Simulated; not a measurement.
# C6NO6W at 4 levels of theory: results, times and hardware

C6NO6W has 14 atoms, and is taken here with a charge of −1 and with spin multiplicity 3, which need not be its ground state. A run at the MP2/def2-SVPD level (313 basis functions) took 42 s, on 4 threads of an Arm Neoverse V2, building on an earlier run.

Neighbour distances: W–N 2.11 Å, W–C 2.03 to 2.18 Å, C–O 1.16 to 1.19 Å, C–N 1.20 Å. Single points, computed with an electronic-structure code. Settings: unrestricted; no search from other starts; core potential; started from an earlier run. Each one ran with 4 threads of an Arm Neoverse V2.
- PBE-D4 (def2-SVP, 214 functions): 8.0 s; energy −800.74872 hartree
- r²SCAN-D4 (def2-SVP, 214 functions): 17 s; energy −801.11517 hartree
- PBE0-D4 (def2-SVP, 214 functions): 11 s; energy −800.62736 hartree
- MP2 (def2-SVPD, 313 functions; 13 frozen orbitals): 42 s; energy −799.25378 hartree, correlation energy −2.46970 hartree

No ratio to PBE-D4/def2-SVP is drawn for r²SCAN-D4/def2-SVP, PBE0-D4/def2-SVP or MP2/def2-SVPD, because of different settings or a start from an earlier run. The highest filled level lies above zero in at least one run, where the extra charge is then held only by the finite basis.

The MP2/def2-SVPD run was launched with `dft run in.yaml --threads 4 --pin off --events-out ev --progress --plain --max-ram 6963MiB`.

Times are wall-clock times, each measured once on a host shared with other jobs, which makes it rough. The times of the program are those of a development build of December 2026. The results hold for the settings shown, and need not be converged.
